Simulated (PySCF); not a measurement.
# How long does B3LYP take for C14H18O2?

C14H18O2 (SMILES Cc1ccccc1C=CCCCCC(=O)O) has 34 atoms, and is taken here as neutral and with spin multiplicity 1. An NMR calculation at the B3LYP/pcSseg-1 level (362 basis functions) finished in 5.2 min in PySCF, on 1 thread of an Intel Xeon Platinum 8259CL (Cascade Lake).

Neighbour distances: C–O 1.20 to 1.34 Å, C–C 1.33 to 1.53 Å, O–H 0.97 Å, C–H 1.08 to 1.09 Å. NMR calculations, run with PySCF 2.14.0 (with in-house routines). Settings: pcSseg-1 (362 functions); density fitting. Each one ran with 1 thread of an Intel Xeon Platinum 8259CL (Cascade Lake).
- PBE: 11 min; mean C shielding 81.1 ppm, mean H shielding 27.67 ppm, HOMO–LUMO gap 4.26 eV
- B3LYP: 5.2 min; mean C shielding 78.7 ppm, mean H shielding 27.90 ppm, HOMO–LUMO gap 5.73 eV
- PBE0: 7.9 min; mean C shielding 84.6 ppm, mean H shielding 27.74 ppm, HOMO–LUMO gap 6.12 eV

No ratio to PBE is drawn for B3LYP or PBE0, because of possibly different loads on the hosts. A busy host probably lengthened the runs of PBE, B3LYP and PBE0.

Each time is the wall time of a single run on a shared host, where other jobs can slow it. The results hold for the settings shown, and need not be converged.
